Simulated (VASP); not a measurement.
# What PBE and r²SCAN cost for Co

The system is a crystal of composition Co. A relaxation of cell and atoms at the r²SCAN level (6 atoms, 5×5×5 k mesh) took 12 min in VASP, with 1 MPI rank on an Intel Xeon Platinum 8488C (Sapphire Rapids).

Starting cell: 6 atoms, space group Fd-3m, edges of 4.550 Å, angles of 60°, 11.10 Å³ per atom. Relaxations of cell and atoms, computed with VASP 6.6.1. Further output: populations. Settings: plane waves to 600 eV with PAW (Co); spin-polarised.
- PBE (6×6×6 mesh): 8.6 min with 1 MPI rank on an Intel Xeon Platinum 8259CL (Cascade Lake); relaxed volume 11.48 Å³/atom, no gap, net moment 10.41 μB
- PBEsol (10×10×10 mesh): 13 min with 1 MPI rank on an AMD EPYC (Zen 5); relaxed volume 10.94 Å³/atom, no gap, net moment 10.24 μB
- r²SCAN (5×5×5 mesh): 12 min with 1 MPI rank on an Intel Xeon Platinum 8488C (Sapphire Rapids); relaxed volume 11.28 Å³/atom, no gap, net moment 11.36 μB

No ratio to PBE is drawn for r²SCAN, since the runs differ in hardware and settings. The time of r²SCAN includes a first step with PBE, which took 73 s.

Each step of the r²SCAN run was launched with `mpirun -np 1 vasp_std > vasp.out`.

Times are wall-clock times, each measured once on a host shared with other jobs, which makes it rough. Results belong to these settings; their convergence is not shown here.
